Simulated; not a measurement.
The cost of calculations on GeSiH2Br2

GeSiH2Br2 has 6 atoms, and is taken here as neutral and with spin multiplicity 1. A run at the CCSD(T)/def2-SVP level (124 basis functions) took 28 s, on 2 threads of an Arm Neoverse V1. Every run below took under a minute.

Neighbour distances: Ge–Br 2.41 to 2.99 Å, Si–Br 2.36 Å, Ge–Si 2.50 Å, Si–H 1.50 Å. Single points, computed with an electronic-structure code. Hardware for each run: 2 threads of an Arm Neoverse V1.

Method   Basis                       Energy (hartree)  Correlation energy (hartree)  HOMO–LUMO gap (eV)  Dipole (D)  Wall time  Notes
PBE0     def2-TZVPD (229 functions)  −7515.11772       –                             4.09                2.42        18 s       also forces
MP2      def2-TZVPP (214 functions)  −7511.27772       −0.89726                      –                   –           10 s       32 frozen orbitals
CCSD(T)  def2-SVP (124 functions)    −7510.18512       −0.80564                      –                   –           28 s       32 frozen orbitals

No ratio to PBE0/def2-TZVPD is drawn for MP2/def2-TZVPP or CCSD(T)/def2-SVP, since the runs differ in settings.

Another geometry was used too. Neighbour distances: Ge–Br 2.39 to 2.65 Å, Si–Br 2.48 Å, Ge–Si 2.47 Å, Si–H 1.47 Å. Single point, run with an electronic-structure code. Settings: def2-SVP (124 functions); no search from other starts. r²SCAN-D4 took 3.3 s on 2 threads of an Arm Neoverse V1. Result: energy −7515.05784 hartree.

The CCSD(T)/def2-SVP run was launched with:
    dft run input.yaml --threads 2 --pin off --max-ram 4350MiB --events-out events.jsonl --progress --plain --runs-dir runs

Each time is the wall time of a single run on a shared host, where other jobs can slow it. The times of the program are those of a development build of December 2026. Unless noted, its times include a search for a lower state from other starts. The results hold for the settings shown, and need not be converged.
